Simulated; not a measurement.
# HfTe2: results and run times by method

HfTe2 has 3 atoms, and is taken here with a charge of −1 and with spin multiplicity 2. A run at the PBE0-D4/def2-TZVPD level (161 basis functions) finished in 12 s, on 4 threads of an Arm Neoverse V2, building on an earlier run. Every run below took under a minute.

Neighbour distances: Hf–Te 2.76 Å, Te–Te 2.76 Å. Single points, run with an electronic-structure code. Settings: def2-TZVPD (161 functions); unrestricted; no search from other starts; core potential; started from an earlier run. Each one ran with 4 threads of an Arm Neoverse V2.

| Method | Energy (hartree) | Wall time |
| --- | --- | --- |
| PBE-D4 | −584.14786 | 8.0 s |
| r²SCAN-D4 | −584.36248 | 19 s |
| PBE0-D4 | −584.14297 | 12 s |

No ratio to PBE-D4 is drawn for r²SCAN-D4 or PBE0-D4, because of a start from an earlier run. The highest filled level lies above zero in at least one run, where the extra charge is then held only by the finite basis. ⟨S²⟩ of the unrestricted determinant reaches 1.37, against 0.75 for a pure spin state.

The PBE0-D4 run was launched with `dft run in.yaml --threads 4 --pin off --events-out ev --progress --plain --max-ram 3916MiB`.

Times are wall-clock times, each measured once on a host shared with other jobs, which makes it rough. The times of the program are those of a development build of December 2026. The results hold for the settings shown, and need not be converged.
